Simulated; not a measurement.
How long does r²SCAN take for C3H8Be?

C3H8Be (SMILES [BeH][CH](C)C) has 12 atoms, and is taken here as neutral and with spin multiplicity 1. A run at the r²SCAN-D4/def2-SVP level (91 basis functions) took 2.4 s, on 2 threads of an Intel Xeon at 2.5 GHz (Skylake/Cascade Lake). Every run below took under ten seconds.

Neighbour distances: C–C 1.53 to 1.54 Å, Be–C 1.71 Å, C–H 1.09 to 1.10 Å, Be–H 1.28 Å. Single points, computed with an electronic-structure code. Hardware for each run: 2 threads of an Intel Xeon at 2.5 GHz (Skylake/Cascade Lake).

Method     Basis                    Energy (hartree)  Wall time  Notes
r²SCAN-D4  def2-SVP (91 functions)  −133.65011        2.4 s      no search from other starts
HF         STO-3G (28 functions)    −131.28984        0.37 s

No ratio is drawn from the two times, since the runs differ in settings.

The r²SCAN-D4/def2-SVP run was launched with:
    dft run input.yaml --threads 2 --pin off --max-ram 4350MiB --events-out events.jsonl --progress --plain --runs-dir runs

Each time is the wall time of a single run on a shared host, where other jobs can slow it. The times of the program are those of a development build of December 2026. Unless noted, its times include a search for a lower state from other starts. Results belong to these settings; their convergence is not shown here.
